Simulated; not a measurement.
# HfI3 at 2 levels of theory: results, times and hardware

The system is a crystal of composition HfI3. A relaxation of cell and atoms at the r²SCAN level (8 atoms, 6×6×6 k mesh) finished in 6.9 min, on 1 thread of an Intel Xeon Platinum 8488C (Sapphire Rapids). Every run below took under ten minutes.

Starting cell: 8 atoms, space group P6_3/mcm, edges of 7.628, 7.628 and 6.469 Å, angles of 90°, 90° and 120°, 40.75 Å³ per atom. Relaxations of cell and atoms, computed with an electronic-structure code. Settings: a 6×6×6 k mesh; no spin polarisation.
- PBE (plane waves to 420 eV with PAW): 6.2 min on 1 thread of an Intel Xeon Platinum 8259CL (Cascade Lake); relaxed volume 45.44 Å³/atom, no gap
- r²SCAN (plane waves to 500 eV with PAW): 6.9 min on 1 thread of an Intel Xeon Platinum 8488C (Sapphire Rapids); relaxed volume 40.43 Å³/atom, no gap

No ratio is drawn from the two times, since the runs differ in hardware and settings.

The r²SCAN run was launched with `dft run input.yaml --threads 1 --pin off --max-ram 2560MiB --backend cpu --events-out ev --progress --plain --runs-dir out`.

Each time is the wall time of a single run on a host shared with other jobs, which makes it rough. The program was a development build of December 2026, and later builds may differ in speed. Results belong to these settings; their convergence is not shown here.
